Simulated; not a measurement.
# What PBE and HSE06 cost for NbSn31O64

The system is a supercell of composition NbSn31O64 with a charge of −1 per cell. A run at the HSE06 level (96 atoms, 1×1×1 k mesh) took 22 s, on one NVIDIA H100 GPU and 4 threads of an AMD EPYC 7R13 (Zen 3), building on an earlier run. Every run below took under a minute.

Cell: 96 atoms, edges of 11.626, 11.626 and 13.654 Å, angles of 54°, 54° and 71.9°, 12.58 Å³ per atom. Single points with forces, computed with an electronic-structure code. Settings: no spin polarisation. Each one ran with one NVIDIA H100 GPU and 4 threads of an AMD EPYC 7R13 (Zen 3).

| Method | Basis | k mesh | Gap (eV) | Largest force (eV/Å) | Wall time | Notes |
| --- | --- | --- | --- | --- | --- | --- |
| PBE | PAW (an earlier set), 420 eV | 2×2×2 shifted | 0.03 | 0.220 | 13 s | started from an earlier run; also populations and analysis of states |
| r²SCAN | PAW (an earlier set), 500 eV | 1×1×1 | 1.22 | 0.144 | 3.8 s |  |
| HSE06 | PAW (an earlier set), 420 eV | 1×1×1 | 1.54 | 0.161 | 22 s | started from an earlier run; also populations and analysis of states |

No ratio to PBE is drawn for r²SCAN or HSE06, since the runs differ in settings. At one k point in this cell, the results of HSE06 may be off.

Each time is the wall time of a single run on a host shared with other jobs, which makes it rough. Other jobs may have used the GPU too. The program was a development build of December 2026, and later builds may differ in speed. Gaps lie between the cell's highest filled and lowest empty level on the k mesh. The results hold for the settings shown, and need not be converged.
